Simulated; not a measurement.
# How long does PBE0 take for C12H14In2?

C12H14In2 has 28 atoms, and is taken here with a charge of +1 and with spin multiplicity 2. A run at the PBE0-D4/def2-SVP level (290 basis functions) took 60 s, on 4 threads of an Arm Neoverse V1.

Neighbour distances include: In–In 3.35 Å, In–C 2.23 to 2.72 Å, C–C 1.40 to 1.42 Å, In–H 1.74 Å. Single points, computed with an electronic-structure code. Settings: def2-SVP (290 functions); unrestricted; no search from other starts; core potential. Each one ran with 4 threads of an Arm Neoverse V1.
- PBE-D4 (started from an earlier run): 21 s; energy −844.69692 hartree
- PBE0-D4: 60 s; energy −844.73245 hartree

No ratio is drawn from the two times, since the runs differ in settings.

The PBE0-D4 run was launched with `dft run in.yaml --threads 4 --pin off --events-out ev --progress --plain --max-ram 6963MiB`.

Times are wall-clock times, each measured once on a shared host, where other jobs can slow it. The program was a development build of December 2026, and later builds may differ in speed. Results belong to these settings; their convergence is not shown here.
